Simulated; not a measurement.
# C4H8BrCl: results and run times by method

C4H8BrCl (SMILES CC(C)(Cl)CBr) has 14 atoms, and is taken here as neutral and with spin multiplicity 1. A run at the CCSD(T)/def2-SVP level (146 basis functions) finished in 30 s, on 4 threads of an Arm Neoverse V2. Every run below took under a minute.

Neighbour distances: C–Br 1.95 Å, C–Cl 1.83 Å, C–C 1.52 Å, C–H 1.10 Å. Single points, run with an electronic-structure code. Hardware for each run: 4 threads of an Arm Neoverse V2.
- MP2 (def2-TZVPP, 326 functions; 18 frozen orbitals): 8.4 s; energy −3189.29714 hartree, correlation energy −1.17249 hartree
- CCSD(T) (def2-SVP, 146 functions; 18 frozen orbitals): 30 s; energy −3188.51465 hartree, correlation energy −1.03459 hartree

No ratio is drawn from the two times, since the runs differ in settings.

Another geometry was used too. Neighbour distances: C–Br 1.95 Å, C–Cl 1.81 Å, C–C 1.52 to 1.53 Å, C–H 1.09 Å. Single point, computed with an electronic-structure code. Settings: def2-SVP (146 functions); no search from other starts. r²SCAN-D4 took 1.9 s on 4 threads of an Arm Neoverse V2. Result: energy −3190.90500 hartree.

The CCSD(T)/def2-SVP run was launched with `dft run input.yaml --threads 4 --pin off --max-ram 7830MiB --events-out events.jsonl --progress --plain --runs-dir runs`.

Times are wall-clock times, each measured once on a host shared with other jobs, which makes it rough. The times of the program are those of a development build of December 2026. Unless noted, its times include a search for a lower state from other starts. The results hold for the settings shown, and need not be converged.
